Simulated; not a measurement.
# How long does r²SCAN take for IrPdSi4?

The system is a crystal of composition IrPdSi4. A run at the r²SCAN level (6 atoms, 8×8×6 k mesh) needed 11 s, on 1 thread of an Intel Xeon 6975P-C (Granite Rapids).

Cell: 6 atoms, space group P4/mmm, edges of 4.084, 4.084 and 5.703 Å, angles of 90°, 15.85 Å³ per atom. Single points with forces and stress, computed with an electronic-structure code. Settings: an 8×8×6 k mesh; no spin polarisation. Hardware for each run: 1 thread of an Intel Xeon 6975P-C (Granite Rapids).
- PBE (plane waves to 420 eV with PAW; also bands on a path, DOS, Bader charges, populations and fields on a grid): 60 s; no gap, pressure 0.0 GPa, largest force 0.002 eV/Å
- r²SCAN (plane waves to 500 eV with PAW): 11 s; no gap, pressure −4.0 GPa, largest force 0.021 eV/Å

No ratio is drawn from the two times, since the runs differ in settings.

The r²SCAN run was launched with `dft run input.yaml --threads 1 --pin off --max-ram 2560MiB --backend cpu --events-out ev --progress --plain --runs-dir out`.

Times are wall-clock times, each measured once on a shared host, where other jobs can slow it. The times of the program are those of a development build of December 2026. Results belong to these settings; their convergence is not shown here.
